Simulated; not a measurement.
# What LDA and CCSD(T) cost for SiPH4F

SiPH4F (SMILES F[SiH2]P) has 7 atoms, and is taken here as neutral and with spin multiplicity 1. A run at the CCSD(T)/def2-TZVPP level (171 basis functions) finished in 29 s, on 2 threads of an Arm Neoverse V1. Every run below took under a minute.

Neighbour distances: Si–P 2.24 Å, Si–F 1.60 Å, P–H 1.42 Å, Si–H 1.48 Å. Single points, run with an electronic-structure code. Hardware for each run: 2 threads of an Arm Neoverse V1.

| Method | Basis | Energy (hartree) | Correlation energy (hartree) | HOMO–LUMO gap (eV) | Dipole (D) | Wall time | Notes |
| --- | --- | --- | --- | --- | --- | --- | --- |
| LDA | def2-TZVPP (171 functions) | −730.12418 | – | 5.54 | – | 1.1 s |  |
| revPBE-D4 | def2-TZVPP (171 functions) | −733.06934 | – | 5.72 | – | 1.9 s |  |
| B97M-V | def2-TZVPP (171 functions) | −733.02184 | – | 6.23 | – | 8.5 s |  |
| r²SCAN-D4 | def2-TZVPP (171 functions) | −733.12397 | – | 6.26 | 1.57 | 4.6 s | also forces |
| HSE06-D4 | def2-TZVPP (171 functions) | −732.85319 | – | 6.91 | – | 2.8 s |  |
| PBE0-D4 | def2-TZVPP (171 functions) | −732.87149 | – | 7.68 | – | 2.3 s |  |
| r²SCANh-D4 | def2-TZVPP (171 functions) | −733.11532 | – | 6.98 | – | 4.7 s |  |
| PBE-QIDH | def2-TZVPP (171 functions) | −732.68639 | – | – | – | 4.1 s | 11 frozen orbitals |
| MP2 | def2-QZVPP (317 functions) | −732.17468 | −0.57932 | – | – | 12 s | 11 frozen orbitals |
| RPA@PBE | def2-TZVPP (171 functions) | −732.43614 | −0.91060 | – | – | 3.6 s | 11 frozen orbitals |
| CCSD(T) | def2-TZVPP (171 functions) | −732.16185 | −0.59063 | – | – | 29 s | 11 frozen orbitals |

On like hardware and at like settings, PBE-QIDH/def2-TZVPP took about 3.7 times as long as LDA/def2-TZVPP, RPA@PBE/def2-TZVPP about 3.2 times and CCSD(T)/def2-TZVPP about 26 times. No ratio to LDA/def2-TZVPP is drawn for r²SCAN-D4/def2-TZVPP or MP2/def2-QZVPP, since the runs differ in settings.

The CCSD(T)/def2-TZVPP run was launched with `dft run in.yaml --threads 2 --pin off --events-out ev --progress --plain --max-ram 4352MiB`.

Each time is the wall time of a single run on a host shared with other jobs, which makes it rough. The program was a development build of December 2026, and later builds may differ in speed. Unless noted, its times include a search for a lower state from other starts. Results belong to these settings; their convergence is not shown here.
